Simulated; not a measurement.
Timings for Al2B6: PBE, CCSD(T) and more

Al2B6 has 8 atoms, and is taken here as neutral and with spin multiplicity 1. A run at the CCSD(T)/def2-TZVPP level (270 basis functions) took 2.4 min, on 4 threads of an AMD EPYC 9R45 (Zen 5), building on an earlier run. Every run below took under five minutes.

Neighbour distances: Al–Al 2.83 Å, Al–B 2.06 to 2.48 Å, B–B 1.55 to 1.89 Å. Single points, run with an electronic-structure code. Settings: no search from other starts; started from an earlier run. Each one ran with 4 threads of an AMD EPYC 9R45 (Zen 5).

Method     Basis                       Energy (hartree)  Correlation energy (hartree)  HOMO–LUMO gap (eV)  Dipole (D)  Wall time  Notes
LDA        def2-TZVP (260 functions)   −630.09778        –                             1.59                –           0.70 s
PBE-D4     def2-TZVP (260 functions)   −633.32593        –                             1.59                1.84        1.4 s      also forces
r²SCAN-D4  def2-TZVP (260 functions)   −633.65540        –                             1.76                –           1.9 s
PBE0-D4    def2-TZVP (260 functions)   −633.37588        –                             3.02                –           1.6 s
PBE-QIDH   def2-TZVP (260 functions)   −633.14705        –                             –                   –           2.9 s      16 frozen orbitals
CCSD(T)    def2-TZVPP (270 functions)  −632.50405        −0.84076                      –                   –           2.4 min    16 frozen orbitals

No ratio to PBE-D4/def2-TZVP is drawn for the higher levels, since the runs differ in settings.

The CCSD(T)/def2-TZVPP run was launched with:
    dft run in.yaml --threads 4 --pin off --events-out ev --progress --plain --max-ram 4787MiB

Each time is the wall time of a single run on a shared host, where other jobs can slow it. The program was a development build of December 2026, and later builds may differ in speed. The results hold for the settings shown, and need not be converged.
